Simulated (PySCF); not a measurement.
# Timings for C4H5NOSi: LDA, PBE0 and more

C4H5NOSi (SMILES CO[SiH2]C#CC#N) has 12 atoms, and is taken here as neutral and with spin multiplicity 1. An NMR calculation at the PBE0/pcSseg-1 level (151 basis functions) needed 14 s in PySCF, on 1 thread of an Arm Neoverse V1. Every run below took under a minute.

Neighbour distances include: Si–O 1.65 Å, Si–C 1.84 Å, C–O 1.40 Å, C–N 1.16 Å. NMR calculations, run with PySCF 2.14.0 (with in-house routines). Settings: pcSseg-1 (151 functions); density fitting. Each one ran with 1 thread of an Arm Neoverse V1.

| Method | Mean C shielding (ppm) | Mean H shielding (ppm) | HOMO–LUMO gap (eV) | Wall time |
| --- | --- | --- | --- | --- |
| LDA | 93.6 | 26.40 | 4.00 | 17 s |
| KT3 | 107.2 | 27.16 | 4.38 | 21 s |
| PBE0 | 99.8 | 27.13 | 6.54 | 14 s |
| WP04 | 92.4 | 27.80 | 5.68 | 15 s |
| ωB97X-D | 99.5 | 27.30 | 10.14 | 20 s |

On like hardware and at like settings, PBE0 took about 0.84 times as long as LDA. A ratio under one can come from fewer iterations or a quieter host.

Times are wall-clock times, each measured once on a shared host, where other jobs can slow it. Results belong to these settings; their convergence is not shown here.
